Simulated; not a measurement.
# What HF and r²SCAN cost for CLiOSi

CLiOSi (SMILES [Li][O][Si]#[C-]) has 4 atoms, and is taken here with a charge of −1 and with spin multiplicity 1. A run at the r²SCAN-D4/def2-SVPD level (79 basis functions) finished in 1.4 s, on 2 threads of an Arm Neoverse V2. Every run below took under ten seconds.

Neighbour distances: Si–O 1.61 Å, Si–C 1.70 Å, Li–O 1.67 Å. Single points, computed with an electronic-structure code. Each run used 2 threads of an Arm Neoverse V2.
- r²SCAN-D4 (def2-SVPD, 79 functions; no search from other starts): 1.4 s; energy −409.98016 hartree
- HF (STO-3G, 24 functions): 0.22 s; energy −403.74786 hartree

No ratio is drawn from the two times, since the runs differ in settings.

The r²SCAN-D4/def2-SVPD run was launched with `dft run input.yaml --threads 2 --pin off --max-ram 4350MiB --events-out events.jsonl --progress --plain --runs-dir runs`.

Each time is the wall time of a single run on a shared host, where other jobs can slow it. The program was a development build of December 2026, and later builds may differ in speed. Unless noted, its times include a search for a lower state from other starts. Results belong to these settings; their convergence is not shown here.
